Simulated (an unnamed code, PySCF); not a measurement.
# How long does CCSD(T) take for C5H9N2?

C5H9N2 (SMILES Cn1cc[n+](C)c1) has 16 atoms, and is taken here with a charge of +1 and with spin multiplicity 1. A run at the CCSD(T)/def2-SVP level (143 basis functions) needed 19 s in the unnamed code, on 4 threads of an Intel Xeon Platinum 8259CL (Cascade Lake).

Neighbour distances: C–N 1.33 to 1.46 Å, C–C 1.36 Å, C–H 1.08 to 1.09 Å. Single points, run with the unnamed code. Each one ran with 4 threads of an Intel Xeon Platinum 8259CL (Cascade Lake).

| Method | Basis | Energy (hartree) | Correlation energy (hartree) | HOMO–LUMO gap (eV) | Wall time | Notes |
| --- | --- | --- | --- | --- | --- | --- |
| LDA | def2-TZVPP (343 functions) | −302.63896 | – | 5.21 | 2.4 s |  |
| BLYP-D4 | def2-TZVPP (343 functions) | −305.23859 | – | 5.17 | 3.7 s |  |
| B97M-V | def2-TZVPP (343 functions) | −305.32605 | – | 5.59 | 12 s |  |
| r²SCAN-D4 | def2-TZVPP (343 functions) | −305.16449 | – | 5.58 | 7.0 s | also forces |
| HSE06-D4 | def2-TZVPP (343 functions) | −304.97216 | – | 6.49 | 6.0 s |  |
| PBE0-D4 | def2-TZVPP (343 functions) | −304.98985 | – | 7.27 | 5.5 s |  |
| ωB97X-V | def2-TZVPP (343 functions) | −305.25182 | – | 11.76 | 13 s |  |
| PBE-QIDH | def2-TZVPP (343 functions) | −304.93150 | – | – | 12 s | 7 frozen orbitals |
| MP2 | def2-TZVPP (343 functions) | −304.60016 | −1.21353 | – | 9.0 s | 7 frozen orbitals |
| RPA@PBE | def2-TZVPP (343 functions) | −305.26352 | −1.94194 | – | 10 s | 7 frozen orbitals |
| CCSD(T) | def2-SVP (143 functions) | −304.14292 | −1.08966 | – | 19 s | 7 frozen orbitals |

On like hardware and at like settings, PBE-QIDH/def2-TZVPP took about 4.9 times as long as LDA/def2-TZVPP, MP2/def2-TZVPP about 3.8 times and RPA@PBE/def2-TZVPP about 4.3 times. No ratio to LDA/def2-TZVPP is drawn for r²SCAN-D4/def2-TZVPP or CCSD(T)/def2-SVP, since the runs differ in settings.

Another geometry was used too. Neighbour distances: C–N 1.33 to 1.44 Å, C–C 1.36 Å, C–H 1.07 to 1.09 Å. NMR calculations, run with PySCF 2.14.0 (with in-house routines). Settings: density fitting. Each one ran with 1 thread of an Intel Xeon Platinum 8259CL (Cascade Lake).

| Method | Basis | Mean C shielding (ppm) | Mean H shielding (ppm) | HOMO–LUMO gap (eV) | Notes |
| --- | --- | --- | --- | --- | --- |
| B97-D | pcSseg-1 (164 functions) | 89.8 | 26.58 | 5.18 |  |
| HSE06 | cc-pVDZ (143 functions) | 107.9 | 26.53 | 6.50 | also field gradients |

The CCSD(T)/def2-SVP run was launched with `dft run in.yaml --threads 4 --pin off --events-out ev --progress --plain --max-ram 11315MiB`.

Each time is the wall time of a single run on a shared host, where other jobs can slow it. The unnamed code was a development build of December 2026, and later builds may differ in speed. Unless noted, its times include a search for a lower state from other starts. Results belong to these settings; their convergence is not shown here.
